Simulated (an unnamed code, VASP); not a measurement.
# LaBi2As3: results and run times by method

The system is a crystal of composition LaBi2As3. A relaxation of cell and atoms at the r²SCAN+rVV10 level (6 atoms, 6×6×6 k mesh) needed 71 min in VASP, with 1 MPI rank on an AMD EPYC (Zen 5).

Starting cell: 6 atoms, space group P6/mmm, edges of 6.094, 6.094 and 4.912 Å, angles of 90°, 90° and 120°, 26.32 Å³ per atom. Relaxation of cell and atoms, run with VASP 6.6.1. Settings: plane waves to 550 eV with PAW (As, Bi_d, La); a 6×6×6 k mesh; no spin polarisation. r²SCAN+rVV10 took 71 min with 1 MPI rank on an AMD EPYC (Zen 5). Result: relaxed volume 26.95 Å³/atom, no gap.

The time of r²SCAN+rVV10 includes a first relaxation with PBE, which took 12 min.

Starting cell: 6 atoms, space group P6/mmm, edges of 7.041, 7.041 and 3.886 Å, angles of 90°, 90° and 120°, 27.80 Å³ per atom. Relaxation of cell and atoms, computed with the unnamed code. Settings: plane waves to 420 eV with PAW; a 6×6×6 k mesh; no spin polarisation; PBEsol. Result: relaxed volume 26.32 Å³/atom, no gap.

Each step of the r²SCAN+rVV10 run was launched with `mpirun -np 1 vasp_std > vasp.out`.

Each time is the wall time of a single run on a shared host, where other jobs can slow it. The unnamed code was a development build of December 2026. The results hold for the settings shown, and need not be converged.
